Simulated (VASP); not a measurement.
# Timings for Sn: PBEsol and r²SCAN

The system is a crystal of composition Sn. A run at the r²SCAN level (8 atoms, 4×4×4 k mesh) took 8.3 min in VASP, with 1 MPI rank on an Intel Xeon Platinum 8259CL (Cascade Lake). Every run below took under ten minutes.

Starting cell: 8 atoms, space group Pm-3n, edges of 6.023 Å, angles of 90°, 27.31 Å³ per atom. Relaxation of cell and atoms, run with VASP 6.6.1. Settings: plane waves to 600 eV with PAW (Sn_d); a 6×6×6 k mesh; no spin polarisation. PBEsol took 8.0 min with 1 MPI rank on an Intel Xeon 6975P-C (Granite Rapids). Result: relaxed volume 26.95 Å³/atom, no gap.

Another cell: 8 atoms, space group Pm-3n, edges of 6.085 Å, angles of 90°, 28.16 Å³ per atom. Single point with fields on a grid, computed with VASP 6.6.1. Settings: plane waves to 520 eV with PAW (Sn_d); a 4×4×4 k mesh; no spin polarisation. r²SCAN took 8.3 min with 1 MPI rank on an Intel Xeon Platinum 8259CL (Cascade Lake). Result: no gap, pressure −0.2 GPa.

The time of r²SCAN includes a first step with PBE, which took 2.4 min.

Each step of the r²SCAN run was launched with `mpirun -np 1 vasp_std > vasp.out`.

Each time is the wall time of a single run on a host shared with other jobs, which makes it rough. The results hold for the settings shown, and need not be converged.
